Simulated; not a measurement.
# ScN2H5O at 2 levels of theory: results, times and hardware

ScN2H5O has 9 atoms, and is taken here with a charge of −1 and with spin multiplicity 2. A run at the PBE0/def2-TZVPD level (207 basis functions) finished in 5.7 s, on 2 threads of an Arm Neoverse V2. Every run below took under ten seconds.

Neighbour distances: Sc–O 1.86 Å, Sc–N 1.98 Å, O–H 0.96 Å, N–H 1.02 Å. Single point, computed with an electronic-structure code. Settings: def2-TZVPD (207 functions); unrestricted; no search from other starts. PBE0 took 5.7 s on 2 threads of an Arm Neoverse V2. Result: energy −948.25871 hartree.

Another geometry was used too. Neighbour distances: Sc–O 1.87 Å, Sc–N 1.99 Å, O–H 0.95 Å, N–H 1.01 Å. Single point with forces, computed with an electronic-structure code. Settings: def2-TZVPD (207 functions); unrestricted; scalar-relativistic. revPBE0 took 9.5 s on 4 threads of an Arm Neoverse V2. Result: energy −951.61349 hartree.

The PBE0 run was launched with `dft run input.yaml --threads 2 --pin off --max-ram 5220MiB --events-out events.jsonl --progress --plain --runs-dir runs`.

Each time is the wall time of a single run on a shared host, where other jobs can slow it. The times of the program are those of a development build of December 2026. Unless noted, its times include a search for a lower state from other starts. Results belong to these settings; their convergence is not shown here.
